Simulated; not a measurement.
The cost of calculations on Sr31MoO32

The system is a supercell of composition Sr31MoO32. A run at the HSE06 level (64 atoms, 1×1×1 shifted k mesh) finished in 22 s, on one NVIDIA GB200 GPU and 8 threads of an Arm Neoverse V2. Every run below took under a minute.

Cell: 64 atoms, edges of 10.245 Å, angles of 90°, 16.80 Å³ per atom. Single points with forces, populations and analysis of states, run with an electronic-structure code. Settings: a 1×1×1 shifted k mesh; no spin polarisation; symmetry off. Hardware for each run: one NVIDIA GB200 GPU and 8 threads of an Arm Neoverse V2.

Method  Basis        Gap (eV)  Largest force (eV/Å)  Wall time
r²SCAN  PAW, 500 eV  none      0.315                 4.0 s
HSE06   PAW, 420 eV  1.42      0.606                 22 s

No cost ratio is given, since the runs differ in settings.

The HSE06 run was launched with:
    dft run in.yaml --threads 8 --pin off --max-ram 118750MiB --runs-dir r --events-out ev --progress --plain --backend cuda --devices 0, --max-vram 170GiB

Times are wall-clock times, each measured once on a host shared with other jobs, which makes it rough. Other jobs may have used the GPU too. The program was a development build of December 2026, and later builds may differ in speed. Gaps lie between the cell's highest filled and lowest empty level on the k mesh. The 1×1×1 mesh is coarse, and a denser one would cost more. Results belong to these settings; their convergence is not shown here.
